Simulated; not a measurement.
# The cost of calculations on NbS2

NbS2 has 3 atoms, and is taken here as neutral and with spin multiplicity 4, which need not be its ground state. A run at the CCSD(T)/def2-TZVPP level (140 basis functions) needed 21 s, on 4 threads of an Arm Neoverse V2, building on an earlier run. Every run below took under a minute.

Neighbour distances: Nb–S 2.34 Å, S–S 2.06 Å. Single points, run with an electronic-structure code. Settings: unrestricted; no search from other starts; core potential; started from an earlier run. Each run used 4 threads of an Arm Neoverse V2.

| Method | Basis | Energy (hartree) | Correlation energy (hartree) | Wall time | Notes |
| --- | --- | --- | --- | --- | --- |
| PBE-D4 | def2-TZVP (114 functions) | −853.06065 | – | 1.7 s |  |
| revPBE-D4 | def2-TZVP (114 functions) | −853.29113 | – | 1.8 s |  |
| r²SCAN-D4 | def2-TZVP (114 functions) | −853.34952 | – | 5.0 s |  |
| HF | def2-TZVP (114 functions) | −851.47206 | – | 1.9 s |  |
| B3LYP-D4 | def2-TZVP (114 functions) | −853.41898 | – | 2.6 s |  |
| CAM-B3LYP-D4 | def2-TZVP (114 functions) | −853.32915 | – | 6.5 s |  |
| HSE06-D4 | def2-TZVP (114 functions) | −853.06959 | – | 2.5 s |  |
| MP2 | def2-TZVP (114 functions) | −852.11052 | −0.63845 | 1.2 s | 10 frozen orbitals |
| RPA@PBE | def2-TZVP (114 functions) | −852.43405 | −1.02108 | 2.5 s | 10 frozen orbitals |
| CCSD(T) | def2-TZVPP (140 functions) | −852.24547 | −0.77026 | 21 s | 10 frozen orbitals |

No ratio to PBE-D4/def2-TZVP is drawn for the higher levels, because of different settings or a start from an earlier run.

The CCSD(T)/def2-TZVPP run was launched with `dft run in.yaml --threads 4 --pin off --events-out ev --progress --plain --max-ram 3916MiB`.

Each time is the wall time of a single run on a shared host, where other jobs can slow it. The program was a development build of December 2026, and later builds may differ in speed. Results belong to these settings; their convergence is not shown here.
